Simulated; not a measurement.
Timings for Sn2SiH2Cl: PBE0, CCSD(T) and more

Sn2SiH2Cl (SMILES [Cl][Sn]1=[Sn-][SiH2]1) has 6 atoms, and is taken here with a charge of −1 and with spin multiplicity 1. A run at the CCSD(T)/def2-SVPD level (131 basis functions) needed 17 s, on 2 threads of an Intel Xeon 6975P-C (Granite Rapids).

Neighbour distances: Sn–Sn 2.87 Å, Sn–Cl 2.56 Å, Sn–Si 2.49 to 2.94 Å, Si–H 1.51 to 1.52 Å. Single points, run with an electronic-structure code. Settings: core potential. Each one ran with 2 threads of an Intel Xeon 6975P-C (Granite Rapids).

Method   Basis                        Energy (hartree)  Correlation energy (hartree)  HOMO–LUMO gap (eV)  Wall time  Notes
PBE0     def2-TZVPD (219 functions)   −1179.39566       –                             2.79                7.5 s      also forces
MP2      def2-TZVPPD (245 functions)  −1177.38278       −0.96912                      –                   13 s       18 frozen orbitals
CCSD(T)  def2-SVPD (131 functions)    −1176.69512       −0.54072                      –                   17 s       18 frozen orbitals

No ratio to PBE0/def2-TZVPD is drawn for MP2/def2-TZVPPD or CCSD(T)/def2-SVPD, since the runs differ in settings.

The CCSD(T)/def2-SVPD run was launched with:
    dft run input.yaml --threads 2 --pin off --max-ram 4350MiB --events-out events.jsonl --progress --plain --runs-dir runs

Each time is the wall time of a single run on a shared host, where other jobs can slow it. The times of the program are those of a development build of December 2026. Unless noted, its times include a search for a lower state from other starts. The results hold for the settings shown, and need not be converged.
